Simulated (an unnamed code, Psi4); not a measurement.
How long does CCSD(T) take for GeNH3S?

GeNH3S (SMILES [NH2][Ge][SH]) has 6 atoms, and is taken here as neutral and with spin multiplicity 1. A run at the CCSD(T)/def2-TZVPP level (163 basis functions) needed 16 s in the unnamed code, on 4 threads of an Arm Neoverse V2.

Neighbour distances: Ge–S 2.25 Å, Ge–N 1.82 Å, S–H 1.34 Å, N–H 1.01 Å. Single points, computed with the unnamed code. Each one ran with 4 threads of an Arm Neoverse V2.

Method      Basis                       Energy (hartree)  Correlation energy (hartree)  HOMO–LUMO gap (eV)  Dipole (D)  Wall time  Notes
BLYP-D4     def2-TZVPP (163 functions)  −2531.89202       –                             3.67                –           0.80 s
revPBE-D4   def2-TZVPP (163 functions)  −2531.60517       –                             3.71                –           0.80 s
B97M-V      def2-TZVPP (163 functions)  −2531.33424       –                             4.08                –           3.0 s
r²SCAN-D4   def2-TZVPP (163 functions)  −2531.77113       –                             4.00                1.49        1.9 s      also forces
HSE06-D4    def2-TZVPP (163 functions)  −2531.36631       –                             4.69                –           1.2 s
PBE0-D4     def2-TZVPP (163 functions)  −2531.37606       –                             5.46                –           1.1 s
r²SCANh-D4  def2-TZVPP (163 functions)  −2531.75705       –                             4.66                –           2.1 s
PBE-QIDH    def2-TZVPP (163 functions)  −2530.94614       –                             –                   –           1.9 s      15 frozen orbitals
MP2         def2-QZVPP (306 functions)  −2530.15683       −0.92322                      –                   –           5.5 s      15 frozen orbitals
RPA@PBE     def2-TZVPP (163 functions)  −2530.13038       −1.00438                      –                   –           1.9 s      15 frozen orbitals
CCSD(T)     def2-TZVPP (163 functions)  −2529.85687       −0.67939                      –                   –           16 s       15 frozen orbitals

At the same numerical settings on the same kind of machine, PBE-QIDH/def2-TZVPP took about 0.61 times as long as B97M-V/def2-TZVPP, RPA@PBE/def2-TZVPP about 0.65 times and CCSD(T)/def2-TZVPP about 5.2 times. A ratio under one can come from fewer iterations or a quieter host. No ratio to B97M-V/def2-TZVPP is drawn for MP2/def2-QZVPP, since the runs differ in settings.

Another geometry was used too. Neighbour distances: Ge–S 2.26 Å, Ge–N 1.82 Å, S–H 1.34 Å, N–H 1.01 Å. Single points, computed with Psi4 1.11. Settings: density fitting. Hardware for each run: 2 threads of an Intel Xeon 6975P-C (Granite Rapids).

Method     Basis                       Energy (hartree)  Correlation energy (hartree)  HOMO–LUMO gap (eV)  Dipole (D)  Notes
PBE-D4     def2-TZVPP (163 functions)  −2531.29312       –                             3.69                1.49
r²SCAN-D4  def2-TZVPP (163 functions)  −2531.77103       –                             4.00                1.49
B3LYP-D4   def2-TZVPP (163 functions)  −2531.91424       –                             5.08                1.53
MP2        def2-QZVPP (306 functions)  −2530.15650       −0.92300                      –                   –           15 frozen orbitals; density fitting for correlation
CCSD(T)    def2-TZVPP (163 functions)  −2529.85742       −0.68003                      –                   –           15 frozen orbitals; density fitting for correlation

No ratio to PBE-D4/def2-TZVPP is drawn for the higher levels, since the runs differ in settings.

The CCSD(T)/def2-TZVPP (unnamed code) run was launched with:
    dft run in.yaml --threads 4 --pin off --events-out ev --progress --plain --max-ram 10444MiB

Each time is the wall time of a single run on a host shared with other jobs, which makes it rough. The times of the unnamed code are those of a development build of December 2026. Unless noted, its times include a search for a lower state from other starts. The results hold for the settings shown, and need not be converged.
